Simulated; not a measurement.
# CH4OZn: results and run times by method

CH4OZn has 7 atoms, and is taken here as neutral and with spin multiplicity 3, which need not be its ground state. A run at the PBE0-D4/def2-TZVP level (134 basis functions) finished in 7.0 s, on 4 threads of an Arm Neoverse V2.

Neighbour distances: Zn–O 1.78 Å, Zn–C 1.92 Å, O–H 0.96 Å, C–H 1.09 Å. Single points, computed with an electronic-structure code. Settings: def2-TZVP (134 functions); unrestricted; no search from other starts. Hardware for each run: 4 threads of an Arm Neoverse V2.

| Method | Energy (hartree) | Wall time | Notes |
| --- | --- | --- | --- |
| PBE-D4 | −1894.59527 | 2.1 s | started from an earlier run |
| r²SCAN-D4 | −1894.91639 | 10 s | started from an earlier run |
| PBE0-D4 | −1894.60603 | 7.0 s |  |

No ratio to PBE-D4 is drawn for r²SCAN-D4 or PBE0-D4, because of different settings or a start from an earlier run.

The PBE0-D4 run was launched with `dft run in.yaml --threads 4 --pin off --events-out ev --progress --plain --max-ram 3916MiB`.

Each time is the wall time of a single run on a host shared with other jobs, which makes it rough. The program was a development build of December 2026, and later builds may differ in speed. Results belong to these settings; their convergence is not shown here.
